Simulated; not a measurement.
Timings for MgBHClF: PBE, CCSD(T) and more

MgBHClF has 5 atoms, and is taken here as neutral and with spin multiplicity 1. A run at the CCSD(T)/def2-TZVPP level (150 basis functions) took 30 s, on 2 threads of an Arm Neoverse V2. Every run below took under a minute.

Neighbour distances: Mg–Cl 2.20 Å, Mg–B 2.30 Å, B–F 1.33 Å, B–H 1.21 Å. Single points, run with an electronic-structure code. Settings: def2-TZVPP (150 functions). Hardware for each run: 2 threads of an Arm Neoverse V2.

Method     Energy (hartree)  Correlation energy (hartree)  HOMO–LUMO gap (eV)  Wall time  Notes
PBE-D4     −785.28147        –                             –                   1.3 s
r²SCAN-D4  −785.61408        –                             –                   2.9 s
B3LYP-D4   −785.77950        –                             –                   1.9 s
PBE0-D4    −785.34302        –                             5.01                1.6 s
ωB97M-V    −785.66219        –                             –                   6.5 s
CCSD(T)    −784.76549        −0.78211                      –                   30 s       8 frozen orbitals

At the same numerical settings on the same kind of machine, r²SCAN-D4 took about 2.2 times as long as PBE-D4, ωB97M-V about 5.0 times and CCSD(T) about 23 times.

The CCSD(T) run was launched with:
    dft run in.yaml --threads 2 --pin off --events-out ev --progress --plain --max-ram 4352MiB

Each time is the wall time of a single run on a host shared with other jobs, which makes it rough. The times of the program are those of a development build of December 2026. Unless noted, its times include a search for a lower state from other starts. The results hold for the settings shown, and need not be converged.
